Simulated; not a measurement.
# HfZn2 at 3 levels of theory: results, times and hardware

The system is a crystal of composition HfZn2. A relaxation of cell and atoms at the r²SCAN level (6 atoms, 8×8×8 k mesh) took 46 s, on 2 threads of an Arm Neoverse V2. Every run below took under a minute.

Starting cell: 6 atoms, space group Fd-3m, edges of 5.176 Å, angles of 60°, 16.34 Å³ per atom. Relaxations of cell and atoms, computed with an electronic-structure code. Settings: an 8×8×8 k mesh; no spin polarisation.

| Method | Basis | Relaxed volume (Å³/atom) | Gap (eV) | Wall time | Hardware | Notes |
| --- | --- | --- | --- | --- | --- | --- |
| PBE | PAW, 420 eV | 16.54 | none | 29 s | 2 threads, Arm Neoverse V1 | also fields on a grid |
| PBEsol | PAW, 600 eV | 15.77 | none | 48 s | 1 thread, Intel Xeon 6975P-C (Granite Rapids) |  |
| r²SCAN | PAW (an earlier set), 500 eV | 16.10 | none | 46 s | 2 threads, Arm Neoverse V2 |  |

No ratio to PBE is drawn for r²SCAN, since the runs differ in hardware and settings.

The r²SCAN run was launched with `dft run input.yaml --threads 2 --pin off --max-ram 5632MiB --backend cpu --events-out ev --progress --plain --runs-dir out`.

Times are wall-clock times, each measured once on a host shared with other jobs, which makes it rough. The program was a development build of December 2026, and later builds may differ in speed. The results hold for the settings shown, and need not be converged.
